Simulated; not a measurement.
Cm2Ge: results and run times by method

The system is a crystal of composition Cm2Ge. A run at the HSE06 level (3 atoms, 6×6×6 k mesh) finished in 5.5 min, on 2 threads of an Arm Neoverse V1, building on an earlier run. Every run below took under ten minutes.

Cell: 3 atoms, space group Fm-3m, edges of 5.018 Å, angles of 60°, 29.79 Å³ per atom. Single points with forces, stress and populations, run with an electronic-structure code. Settings: plane waves to 420 eV with PAW. Hardware for each run: 2 threads of an Arm Neoverse V1.

Method  k mesh  Gap (eV)  Pressure (GPa)  Net moment (μB)  Wall time  Notes
PBE+U   8×8×8   0.08      2.1             –                9.5 s      U = 4 eV on Cm; no spin polarisation
HSE06   6×6×6   none      −0.6            15.99            5.5 min    spin-polarised; started from an earlier run; also fields on a grid

No cost ratio is given, since the runs differ in settings.

The HSE06 run was launched with:
    dft run input.yaml --threads 2 --pin off --max-ram 3072MiB --backend cpu --events-out ev --progress --plain --runs-dir out

Each time is the wall time of a single run on a host shared with other jobs, which makes it rough. The times of the program are those of a development build of December 2026. With spin, its times can include a search for a lower state. Gaps are read on the k mesh, which can miss the band edges. Some runs may not have reached the lowest state. Results belong to these settings; their convergence is not shown here.
